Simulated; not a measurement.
# How long does PBE0 take for Pt2Au2?

Pt2Au2 has 4 atoms, and is taken here with a charge of −1 and with spin multiplicity 2. A run at the PBE0-D4/def2-TZVPD level (172 basis functions) took 20 s, on 4 threads of an Arm Neoverse V2, building on an earlier run. Every run below took under a minute.

Neighbour distances: Pt–Au 2.50 to 2.74 Å, Pt–Pt 2.43 Å. Single points, computed with an electronic-structure code. Settings: def2-TZVPD (172 functions); unrestricted; no search from other starts; core potential; started from an earlier run. Each run used 4 threads of an Arm Neoverse V2.
- PBE-D4: 16 s; energy −510.49243 hartree
- r²SCAN-D4: 18 s; energy −510.52162 hartree
- PBE0-D4: 20 s; energy −510.26031 hartree

No ratio to PBE-D4 is drawn for r²SCAN-D4 or PBE0-D4, because of a start from an earlier run. ⟨S²⟩ of the unrestricted determinant reaches 1.11, against 0.75 for a pure spin state.

The PBE0-D4 run was launched with `dft run in.yaml --threads 4 --pin off --events-out ev --progress --plain --max-ram 3916MiB`.

Each time is the wall time of a single run on a shared host, where other jobs can slow it. The program was a development build of December 2026, and later builds may differ in speed. The results hold for the settings shown, and need not be converged.
